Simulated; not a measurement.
# What revPBE and r²SCAN50 cost for GeBrF3

GeBrF3 (SMILES [F][Ge]([F])([F])[Br]) has 5 atoms, and is taken here as neutral and with spin multiplicity 3, which need not be its ground state. A run at the r²SCAN50/cc-pVTZ-DK level (176 basis functions) needed 45 s, on 4 threads of an Arm Neoverse V1.

Neighbour distances: Ge–Br 2.24 Å, Ge–F 1.70 Å. Single points with forces, computed with an electronic-structure code. Settings: unrestricted. Each one ran with 4 threads of an Arm Neoverse V1.
- revPBE-D4 (pcseg-2, 176 functions; no search from other starts): 2.5 s; energy −4950.38751 hartree, dipole 3.72 D
- BHLYP-D4 (def2-mTZVPP, 144 functions; scalar-relativistic): 49 s; energy −4992.77191 hartree, dipole 5.04 D
- r²SCAN50 (cc-pVTZ-DK, 176 functions): 45 s; energy −5004.59229 hartree, dipole 5.03 D

No ratio to revPBE-D4/pcseg-2 is drawn for BHLYP-D4/def2-mTZVPP or r²SCAN50/cc-pVTZ-DK, since the runs differ in settings.

The r²SCAN50/cc-pVTZ-DK run was launched with `dft run in.yaml --threads 4 --pin off --events-out ev --progress --plain --max-ram 10444MiB`.

Each time is the wall time of a single run on a host shared with other jobs, which makes it rough. The times of the program are those of a development build of December 2026. Unless noted, its times include a search for a lower state from other starts. Results belong to these settings; their convergence is not shown here.
